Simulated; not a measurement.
# The cost of calculations on NaSi31C31

The system is a supercell of composition NaSi31C31. A run at the HSE06 level (63 atoms, 1×1×1 shifted k mesh) finished in 2.5 min, on 8 threads of an AMD EPYC 9R45 (Zen 5). Every run below took under five minutes.

Cell: 63 atoms, edges of 8.714 Å, angles of 90°, 10.50 Å³ per atom. Single points with forces, populations and analysis of states, computed with an electronic-structure code. Settings: a 1×1×1 shifted k mesh; spin-polarised; symmetry off. Each run used 8 threads of an AMD EPYC 9R45 (Zen 5).
- r²SCAN (plane waves to 500 eV with PAW; also fields on a grid): 22 s; gap 0.01 eV, largest force 0.183 eV/Å, net moment 1.00 μB
- HSE06 (plane waves to 420 eV with PAW): 2.5 min; largest force 0.878 eV/Å

No ratio is drawn from the two times, since the runs differ in settings. At one k point in this cell, the results of HSE06 may be off.

The HSE06 run was launched with `dft run in.yaml --threads 8 --pin off --max-ram 13300MiB --runs-dir r --events-out ev --progress --plain`.

Times are wall-clock times, each measured once on a host shared with other jobs, which makes it rough. The times of the program are those of a development build of December 2026. With spin, its times can include a search for a lower state. Gaps lie between the cell's highest filled and lowest empty level on the k mesh. The 1×1×1 mesh is coarse, and a denser one would cost more. The results hold for the settings shown, and need not be converged.
